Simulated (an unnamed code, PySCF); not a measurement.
# The cost of calculations on C4H9BS2

C4H9BS2 (SMILES CCC1CSBS1) has 16 atoms, and is taken here as neutral and with spin multiplicity 1.

Neighbour distances include: C–S 1.84 to 1.85 Å, B–S 1.77 Å, C–C 1.52 to 1.53 Å, C–H 1.09 Å. Single points, run with the unnamed code. Hardware for each run: 4 threads of an Arm Neoverse V2.

| Method | Basis | Energy (hartree) | Wall time | Notes |
| --- | --- | --- | --- | --- |
| r²SCAN-D4 | def2-SVP (151 functions) | −978.59667 | 1.9 s | no search from other starts |
| HF | STO-3G (52 functions) | −965.70208 | 0.20 s |  |

No cost ratio is given, since the runs differ in settings.

Another geometry was used too. Neighbour distances include: C–S 1.84 to 1.86 Å, B–S 1.77 to 1.78 Å, C–C 1.52 Å, C–H 1.09 Å. NMR calculation with field gradients and fields on a grid, computed with PySCF 2.14.0 (with in-house routines). Settings: pcSseg-1 (178 functions); density fitting; PBE0. Result: mean C shielding 145.4 ppm, mean H shielding 29.11 ppm, HOMO–LUMO gap 6.25 eV.

The r²SCAN-D4/def2-SVP run was launched with `dft run input.yaml --threads 4 --pin off --max-ram 7830MiB --events-out events.jsonl --progress --plain --runs-dir runs`.

Each time is the wall time of a single run on a host shared with other jobs, which makes it rough. The times of the unnamed code are those of a development build of December 2026. Unless noted, its times include a search for a lower state from other starts. The results hold for the settings shown, and need not be converged.
